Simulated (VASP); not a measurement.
# The cost of calculations on SiO2

The system is a periodic cell of composition SiO2. A run at the r²SCAN level (54 atoms, 2×2×3 k mesh) needed 10 min in VASP, on one NVIDIA H100 GPU and 1 MPI rank on an AMD EPYC 7R13 (Zen 3).

Cell: 54 atoms, space group Cmmm, edges of 11.823, 11.823 and 7.532 Å, angles of 90°, 90° and 105.5°, 18.79 Å³ per atom. Single points with forces, stress and field gradients, computed with VASP 6.6.1. Settings: plane waves to 520 eV with PAW (O, Si); a 2×2×3 k mesh; no spin polarisation. Each run used one NVIDIA H100 GPU and 1 MPI rank on an AMD EPYC 7R13 (Zen 3).

| Method | Gap (eV) | Pressure (GPa) | Largest force (eV/Å) | Wall time |
| --- | --- | --- | --- | --- |
| PBE | 5.73 | 3.5 | 0.310 | 5.3 min |
| r²SCAN | 6.39 | 0.2 | 0.020 | 10 min |

No ratio is drawn from the two times, because of a GPU on a shared host. From PBE to r²SCAN the gap goes from 5.73 to 6.39 eV. The time of r²SCAN includes a first step with PBE, which took 3.7 min. A busy host probably lengthened the runs of PBE and r²SCAN.

Each step of the r²SCAN run was launched with `mpirun -np 1 vasp_std > vasp.out`.

Times are wall-clock times, each measured once on a host shared with other jobs, which makes it rough. Other jobs may have used the GPU too. Gaps are read on the k mesh, which can miss the band edges. The results hold for the settings shown, and need not be converged.
